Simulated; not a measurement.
# CH4AlF3O: results and run times by method

CH4AlF3O (SMILES C[OH+][Al-]([F])([F])[F]) has 10 atoms, and is taken here as neutral and with spin multiplicity 3, which need not be its ground state. A run at the PBE0/def2-SVPD level (168 basis functions) needed 18 s, on 2 threads of an Arm Neoverse V1. Every run below took under a minute.

Neighbour distances include: Al–F 1.66 to 1.67 Å, Al–O 1.93 Å, C–O 1.43 Å, O–H 0.97 Å. Single point, run with an electronic-structure code. Settings: def2-SVPD (168 functions); unrestricted. PBE0 took 18 s on 2 threads of an Arm Neoverse V1. Result: energy −656.76449 hartree.

Another geometry was used too. Neighbour distances include: Al–F 1.65 Å, Al–O 1.87 Å, C–O 1.42 Å, O–H 0.96 Å. Single point, run with an electronic-structure code. Settings: def2-SVP (108 functions); unrestricted; no search from other starts. r²SCAN-D4 took 5.1 s on 2 threads of an Arm Neoverse V1. Result: energy −657.04492 hartree.

The PBE0/def2-SVPD run was launched with `dft run input.yaml --threads 2 --pin off --max-ram 5220MiB --events-out events.jsonl --progress --plain --runs-dir runs`.

Each time is the wall time of a single run on a shared host, where other jobs can slow it. The times of the program are those of a development build of December 2026. Unless noted, its times include a search for a lower state from other starts. The results hold for the settings shown, and need not be converged.
